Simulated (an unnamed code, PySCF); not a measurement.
# How long does CCSD(T) take for C3H10OSi3?

C3H10OSi3 (SMILES C=C1C[SiH2]O[SiH2][SiH2]1) has 17 atoms, and is taken here as neutral and with spin multiplicity 1. A run at the CCSD(T)/def2-SVP level (160 basis functions) finished in 33 s in the unnamed code, on 4 threads of an Arm Neoverse V1.

Neighbour distances include: Si–Si 2.36 Å, Si–O 1.67 to 1.68 Å, Si–C 1.89 to 1.90 Å, C–C 1.35 to 1.51 Å. Single points, run with the unnamed code. Each run used 4 threads of an Arm Neoverse V1.
- MP2 (def2-TZVPP, 390 functions; 19 frozen orbitals): 14 s; energy −1062.36508 hartree, correlation energy −1.08830 hartree
- CCSD(T) (def2-SVP, 160 functions; 19 frozen orbitals): 33 s; energy −1061.72621 hartree, correlation energy −0.98850 hartree

No ratio is drawn from the two times, since the runs differ in settings.

Another geometry was used too. Neighbour distances include: Si–Si 2.31 Å, Si–O 1.62 to 1.64 Å, Si–C 1.90 to 1.91 Å, C–C 1.33 to 1.50 Å. NMR calculation with field gradients, computed with PySCF 2.14.0 (with in-house routines). Settings: pcSseg-1 (190 functions); density fitting; PBE0. Result: mean C shielding 82.4 ppm, mean H shielding 27.11 ppm, HOMO–LUMO gap 6.27 eV.

Neighbour distances include: Si–Si 2.31 Å, Si–O 1.62 to 1.64 Å, Si–C 1.90 to 1.91 Å, C–C 1.33 to 1.50 Å. Single point, computed with the unnamed code. Settings: def2-SVP (160 functions); no search from other starts. r²SCAN-D4 took 2.6 s on 4 threads of an Arm Neoverse V1. Result: energy −1063.48503 hartree.

The CCSD(T)/def2-SVP run was launched with `dft run input.yaml --threads 4 --pin off --max-ram 7830MiB --events-out events.jsonl --progress --plain --runs-dir runs`.

Each time is the wall time of a single run on a host shared with other jobs, which makes it rough. The unnamed code was a development build of December 2026, and later builds may differ in speed. Unless noted, its times include a search for a lower state from other starts. Results belong to these settings; their convergence is not shown here.
